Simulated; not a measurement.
What PBEsol and HSE06 cost for TaZn31Se32

The system is a supercell of composition TaZn31Se32 with a charge of +1 per cell. A run at the HSE06 level (64 atoms, 1×1×1 shifted k mesh) finished in 55 s, on one NVIDIA GB200 GPU and 8 threads of an Arm Neoverse V2. Every run below took under a minute.

Cell: 64 atoms, edges of 11.267 Å, angles of 90°, 22.35 Å³ per atom. Single point with forces, populations and analysis of states, run with an electronic-structure code. Settings: plane waves to 420 eV with PAW; a 1×1×1 shifted k mesh; no spin polarisation; symmetry off. HSE06 took 55 s on one NVIDIA GB200 GPU and 8 threads of an Arm Neoverse V2. Result: gap 1.05 eV, largest force 0.209 eV/Å.

Starting cell: 64 atoms, edges of 11.267 Å, angles of 90°, 22.35 Å³ per atom. Its atoms' positions may differ from those above. Relaxation of the atoms, run with an electronic-structure code. Further output: populations. Settings: plane waves to 420 eV with PAW; a 1×1×1 shifted k mesh; no spin polarisation; symmetry off. PBEsol took 5.9 s on one NVIDIA GB200 GPU and 8 threads of an Arm Neoverse V2. Result: no gap.

The HSE06 run was launched with:
    dft run in.yaml --threads 8 --pin off --max-ram 118750MiB --runs-dir r --events-out ev --progress --plain --backend cuda --devices 0, --max-vram 170GiB

Times are wall-clock times, each measured once on a host shared with other jobs, which makes it rough. Other jobs may have used the GPU too. The program was a development build of December 2026, and later builds may differ in speed. Gaps lie between the cell's highest filled and lowest empty level on the k mesh. The 1×1×1 mesh is coarse, and a denser one would cost more. The results hold for the settings shown, and need not be converged.
